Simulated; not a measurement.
# What PBE and CCSD(T) cost for C2H4B2

C2H4B2 has 8 atoms, and is taken here as neutral and with spin multiplicity 1. A run at the CCSD(T)/def2-TZVPP level (180 basis functions) needed 34 s, on 2 threads of an Arm Neoverse V2. Every run below took under a minute.

Neighbour distances: C–C 1.34 Å, B–C 1.50 to 1.88 Å, C–H 1.09 to 1.13 Å, B–H 1.19 Å. Single points, run with an electronic-structure code. Settings: def2-TZVPP (180 functions). Each run used 2 threads of an Arm Neoverse V2.
- PBE-D4: 1.8 s; energy −127.99889 hartree
- r²SCAN-D4: 3.6 s; energy −128.10194 hartree
- B3LYP-D4: 2.4 s; energy −128.21016 hartree
- PBE0-D4: 2.2 s; energy −128.01760 hartree, HOMO–LUMO gap 4.47 eV
- ωB97M-V: 7.0 s; energy −128.12597 hartree
- CCSD(T) (4 frozen orbitals): 34 s; energy −127.87241 hartree, correlation energy −0.56025 hartree

At the same numerical settings on the same kind of machine, r²SCAN-D4 took about 2.0 times as long as PBE-D4, ωB97M-V about 3.9 times and CCSD(T) about 19 times.

The CCSD(T) run was launched with `dft run in.yaml --threads 2 --pin off --events-out ev --progress --plain --max-ram 4352MiB`.

Each time is the wall time of a single run on a shared host, where other jobs can slow it. The times of the program are those of a development build of December 2026. Unless noted, its times include a search for a lower state from other starts. The results hold for the settings shown, and need not be converged.
